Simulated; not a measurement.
# C2H8AlBSi: results and run times by method

C2H8AlBSi has 13 atoms, and is taken here as neutral and with spin multiplicity 1. A run at the CCSD(T)/def2-TZVPP level (289 basis functions) finished in 47 s, on 4 threads of an AMD EPYC 9R45 (Zen 5). Every run below took under a minute.

Neighbour distances include: Al–Si 2.44 Å, Si–C 1.95 Å, B–Si 2.17 Å, B–C 1.54 Å. Single points, computed with an electronic-structure code. Hardware for each run: 4 threads of an AMD EPYC 9R45 (Zen 5).

| Method | Basis | Energy (hartree) | Correlation energy (hartree) | HOMO–LUMO gap (eV) | Dipole (D) | Wall time | Notes |
| --- | --- | --- | --- | --- | --- | --- | --- |
| BLYP-D4 | def2-TZVPP (289 functions) | −637.76969 | – | 3.31 | – | 1.2 s |  |
| revPBE-D4 | def2-TZVPP (289 functions) | −637.70423 | – | 3.38 | – | 1.1 s |  |
| B97M-V | def2-TZVPP (289 functions) | −637.70989 | – | 3.65 | – | 3.4 s |  |
| r²SCAN-D4 | def2-TZVPP (289 functions) | −637.69717 | – | 3.77 | 0.95 | 2.0 s | also forces |
| HSE06-D4 | def2-TZVPP (289 functions) | −637.43334 | – | 4.37 | – | 1.6 s |  |
| PBE0-D4 | def2-TZVPP (289 functions) | −637.45390 | – | 5.13 | – | 1.5 s |  |
| ωB97X-V | def2-TZVPP (289 functions) | −637.70451 | – | 9.23 | – | 3.4 s |  |
| B2PLYP | def2-TZVPP (289 functions) | −637.46898 | – | – | – | 2.6 s | 13 frozen orbitals |
| MP2 | def2-QZVPP (551 functions) | −636.65413 | −0.68952 | – | – | 11 s | 13 frozen orbitals |
| RPA@PBE | def2-TZVPP (289 functions) | −637.05409 | −1.16829 | – | – | 2.5 s | 13 frozen orbitals |
| CCSD(T) | def2-TZVPP (289 functions) | −636.68110 | −0.73703 | – | – | 47 s | 13 frozen orbitals |

At the same numerical settings on the same kind of machine, B2PLYP/def2-TZVPP took about 2.2 times as long as BLYP-D4/def2-TZVPP, RPA@PBE/def2-TZVPP about 2.1 times and CCSD(T)/def2-TZVPP about 39 times. No ratio to BLYP-D4/def2-TZVPP is drawn for r²SCAN-D4/def2-TZVPP or MP2/def2-QZVPP, since the runs differ in settings.

The CCSD(T)/def2-TZVPP run was launched with `dft run in.yaml --threads 4 --pin off --events-out ev --progress --plain --max-ram 10444MiB`.

Each time is the wall time of a single run on a shared host, where other jobs can slow it. The times of the program are those of a development build of December 2026. Unless noted, its times include a search for a lower state from other starts. Results belong to these settings; their convergence is not shown here.
